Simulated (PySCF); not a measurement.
# Timings for C6H10P2Se: mPW1PW91 and PBE0

C6H10P2Se (SMILES C#CCP(C)(=[Se])C(=C)P) has 19 atoms, and is taken here as neutral and with spin multiplicity 1. An NMR calculation at the PBE0/pcSseg-1 level (241 basis functions) finished in 55 s in PySCF, on 1 thread of an Arm Neoverse V1. Every run below took under a minute.

Neighbour distances include: P–Se 2.10 Å, C–P 1.82 to 1.86 Å, C–C 1.21 to 1.45 Å, P–H 1.43 Å. NMR calculations, computed with PySCF 2.14.0 (with in-house routines). Settings: pcSseg-1 (241 functions); density fitting. Each one ran with 1 thread of an Arm Neoverse V1.

| Method | Mean C shielding (ppm) | Mean H shielding (ppm) | HOMO–LUMO gap (eV) | Wall time | Notes |
| --- | --- | --- | --- | --- | --- |
| PBE0 | 97.5 | 27.35 | 5.57 | 55 s | continuum solvent, dimethylsulfoxide |
| mPW1PW91 | 96.7 | 27.61 | 5.03 | 55 s |  |

No cost ratio is given, since the runs differ in settings.

Times are wall-clock times, each measured once on a shared host, where other jobs can slow it. Results belong to these settings; their convergence is not shown here.
